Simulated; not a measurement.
# How long does HSE06 take for La36SO53?

The system is a supercell of composition La36SO53. A run at the HSE06 level (90 atoms, 1×1×1 k mesh) took 3.3 min, on 8 threads of an Intel Xeon 6975P-C (Granite Rapids), building on an earlier run. Every run below took under five minutes.

Cell: 90 atoms, edges of 11.822, 11.822 and 12.376 Å, angles of 90°, 90° and 120°, 16.64 Å³ per atom. Single points with forces, run with an electronic-structure code. Settings: a 1×1×1 k mesh; no spin polarisation. Each one ran with 8 threads of an Intel Xeon 6975P-C (Granite Rapids).

| Method | Basis | Gap (eV) | Largest force (eV/Å) | Wall time | Notes |
| --- | --- | --- | --- | --- | --- |
| PBE | PAW (an earlier set), 420 eV | 3.81 | 0.018 | 5.5 s | started from an earlier run |
| r²SCAN | PAW (an earlier set), 500 eV | 4.17 | 0.059 | 14 s |  |
| HSE06 | PAW (an earlier set), 420 eV | 5.16 | 0.170 | 3.3 min | started from an earlier run; also populations and analysis of states |

No ratio to PBE is drawn for r²SCAN or HSE06, since the runs differ in settings. The gap is 1.35 eV wider with HSE06 than with PBE.

The HSE06 run was launched with `dft run input.yaml --threads 8 --pin off --max-ram 19783MiB --backend cpu --events-out ev --progress --plain --runs-dir out`.

Each time is the wall time of a single run on a host shared with other jobs, which makes it rough. The program was a development build of December 2026, and later builds may differ in speed. Gaps lie between the cell's highest filled and lowest empty level on the k mesh. Results belong to these settings; their convergence is not shown here.
